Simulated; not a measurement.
# How long does HSE06 take for Si47C47P?

The system is a supercell of composition Si47C47P. A run at the HSE06 level (95 atoms, 1×1×1 shifted k mesh) finished in 2.2 min, on 8 threads of an AMD EPYC 9R45 (Zen 5), building on an earlier run. Every run below took under five minutes.

Cell: 95 atoms, edges of 10.718, 10.718 and 10.129 Å, angles of 90°, 90° and 120°, 10.61 Å³ per atom. Single points with forces, computed with an electronic-structure code. Settings: a 1×1×1 shifted k mesh; spin-polarised; total moment held. Each run used 8 threads of an AMD EPYC 9R45 (Zen 5).
- PBE (plane waves to 420 eV with PAW (an earlier set); started from an earlier run): 3.4 s; gap 0.53 eV, largest force 0.032 eV/Å, net moment 1.00 μB
- r²SCAN (plane waves to 500 eV with PAW (an earlier set)): 15 s; gap 0.98 eV, largest force 0.264 eV/Å, net moment 1.00 μB
- HSE06 (plane waves to 420 eV with PAW (an earlier set); started from an earlier run; also populations, field gradients and analysis of states): 2.2 min; largest force 0.370 eV/Å

No ratio to PBE is drawn for r²SCAN or HSE06, since the runs differ in settings. At one k point in this cell, the results of HSE06 may be off.

The HSE06 run was launched with `dft run input.yaml --threads 8 --pin off --max-ram 19783MiB --backend cpu --events-out ev --progress --plain --runs-dir out`.

Times are wall-clock times, each measured once on a host shared with other jobs, which makes it rough. The times of the program are those of a development build of December 2026. With spin, its times can include a search for a lower state. Gaps lie between the cell's highest filled and lowest empty level on the k mesh. Results belong to these settings; their convergence is not shown here.
